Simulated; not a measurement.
How long does HSE06 take for Ga3BiN2?

The system is a crystal of composition Ga3BiN2. A run at the HSE06 level (6 atoms, 4×4×4 k mesh) took 62 s, on 4 threads of an Arm Neoverse V1.

Cell: 6 atoms, space group Imm2, edges of 6.658 Å, angles of 152°, 54.1° and 134.7°, 16.33 Å³ per atom. Single points with forces and stress, computed with an electronic-structure code. Settings: no spin polarisation.

Method  Basis        k mesh    Gap (eV)  Pressure (GPa)  Largest force (eV/Å)  Wall time  Hardware                          Notes
PBE     PAW, 420 eV  10×10×10  none      4.1             0.085                 30 s       2 threads, AMD EPYC 7R13 (Zen 3)  also bands on a path
r²SCAN  PAW, 500 eV  10×10×10  none      0.4             0.038                 53 s       2 threads, AMD EPYC 7R13 (Zen 3)  also bands on a path
HSE06   PAW, 420 eV  4×4×4     none      −0.3            0.224                 62 s       4 threads, Arm Neoverse V1

No ratio to PBE is drawn for r²SCAN or HSE06, since the runs differ in hardware or settings.

Starting cell: 6 atoms, space group Imm2, edges of 6.755 Å, angles of 152.1°, 54° and 134.7°, 16.99 Å³ per atom. Relaxation of cell and atoms, run with an electronic-structure code. Settings: plane waves to 500 eV with PAW; an 8×8×8 k mesh; no spin polarisation. r²SCAN took 2.9 min on 2 threads of an AMD EPYC 7R13 (Zen 3). Result: relaxed volume 16.33 Å³/atom, no gap.

The HSE06 run was launched with:
    dft run input.yaml --threads 4 --pin off --max-ram 4608MiB --backend cpu --events-out ev --progress --plain --runs-dir out

Times are wall-clock times, each measured once on a host shared with other jobs, which makes it rough. The times of the program are those of a development build of December 2026. The 4×4×4 mesh is coarse, and a denser one would cost more. Results belong to these settings; their convergence is not shown here.
